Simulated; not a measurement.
Timings for RbPdCl3: PBE, r²SCAN and more

The system is a crystal of composition RbPdCl3. A run at the r²SCAN level (5 atoms, 8×8×8 k mesh) needed 90 s, on 1 thread of an Arm Neoverse V2. Every run below took under five minutes.

Cell: 5 atoms, space group Pm-3m, edges of 5.000 Å, angles of 90°, 25.00 Å³ per atom. Single points with forces, stress, bands on a path, DOS, Bader charges and populations, computed with an electronic-structure code. Settings: an 8×8×8 k mesh; no spin polarisation. Each one ran with 1 thread of an Arm Neoverse V2.

Method  Basis        Gap (eV)  Pressure (GPa)  Wall time  Notes
LDA     PAW, 420 eV  none      −5.1            57 s
PBE     PAW, 420 eV  none      0.0             54 s       started from an earlier run; also fields on a grid
r²SCAN  PAW, 500 eV  none      −1.4            90 s

No ratio to PBE is drawn for r²SCAN, since the runs differ in settings.

The r²SCAN run was launched with:
    dft run input.yaml --threads 1 --pin off --max-ram 2560MiB --backend cpu --events-out ev --progress --plain --runs-dir out

Each time is the wall time of a single run on a host shared with other jobs, which makes it rough. The times of the program are those of a development build of December 2026. The results hold for the settings shown, and need not be converged.
